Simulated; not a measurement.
# C5H6ClF3: results and run times by method

C5H6ClF3 (SMILES FC(F)(F)C1(Cl)CCC1) has 15 atoms, and is taken here as neutral and with spin multiplicity 1. A run at the CCSD(T)/def2-SVP level (160 basis functions) needed 3.4 min, on 2 threads of an Intel Xeon at 2.5 GHz (Skylake/Cascade Lake).

Neighbour distances: C–Cl 1.78 Å, C–F 1.33 to 1.34 Å, C–C 1.52 to 1.54 Å, C–H 1.10 Å. Single points, run with an electronic-structure code. Each run used 2 threads of an Intel Xeon at 2.5 GHz (Skylake/Cascade Lake).

| Method | Basis | Energy (hartree) | Correlation energy (hartree) | Wall time | Notes |
| --- | --- | --- | --- | --- | --- |
| MP2 | def2-TZVPP (374 functions) | −952.61303 | −1.76005 | 46 s | 13 frozen orbitals |
| CCSD(T) | def2-SVP (160 functions) | −951.57422 | −1.46431 | 3.4 min | 13 frozen orbitals |

No cost ratio is given, since the runs differ in settings.

Another geometry was used too. Neighbour distances: C–Cl 1.78 Å, C–F 1.34 Å, C–C 1.52 to 1.54 Å, C–H 1.09 Å. Single point, computed with an electronic-structure code. Settings: def2-SVP (160 functions); no search from other starts. r²SCAN-D4 took 8.7 s on 2 threads of an Intel Xeon at 2.5 GHz (Skylake/Cascade Lake). Result: energy −953.08340 hartree, HOMO–LUMO gap 7.13 eV.

The CCSD(T)/def2-SVP run was launched with `dft run input.yaml --threads 2 --pin off --max-ram 5220MiB --events-out events.jsonl --progress --plain --runs-dir runs`.

Times are wall-clock times, each measured once on a host shared with other jobs, which makes it rough. The times of the program are those of a development build of December 2026. Unless noted, its times include a search for a lower state from other starts. The results hold for the settings shown, and need not be converged.
